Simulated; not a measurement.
# SnGeH4O: results and run times by method

SnGeH4O has 7 atoms, and is taken here as neutral and with spin multiplicity 1. A run at the r²SCAN-D4/def2-SVP level (92 basis functions) needed 1.7 s, on 2 threads of an Intel Xeon Platinum 8259CL (Cascade Lake).

Neighbour distances: Sn–Ge 3.13 Å, Sn–O 2.41 Å, Ge–O 1.63 Å, Sn–H 1.87 Å. No bond of normal length joins SnGeHO, H, H and H, which come within 0.83 Å. Single points, run with an electronic-structure code. Hardware for each run: 2 threads of an Intel Xeon Platinum 8259CL (Cascade Lake).
- r²SCAN-D4 (def2-SVP, 92 functions; no search from other starts; core potential): 1.7 s; energy −2368.58676 hartree, HOMO–LUMO gap 3.08 eV
- HF (STO-3G, 54 functions): 0.71 s; energy −8091.03736 hartree

No ratio is drawn from the two times, since the runs differ in settings.

The r²SCAN-D4/def2-SVP run was launched with `dft run input.yaml --threads 2 --pin off --max-ram 4350MiB --events-out events.jsonl --progress --plain --runs-dir runs`.

Each time is the wall time of a single run on a host shared with other jobs, which makes it rough. The program was a development build of December 2026, and later builds may differ in speed. Unless noted, its times include a search for a lower state from other starts. The results hold for the settings shown, and need not be converged.
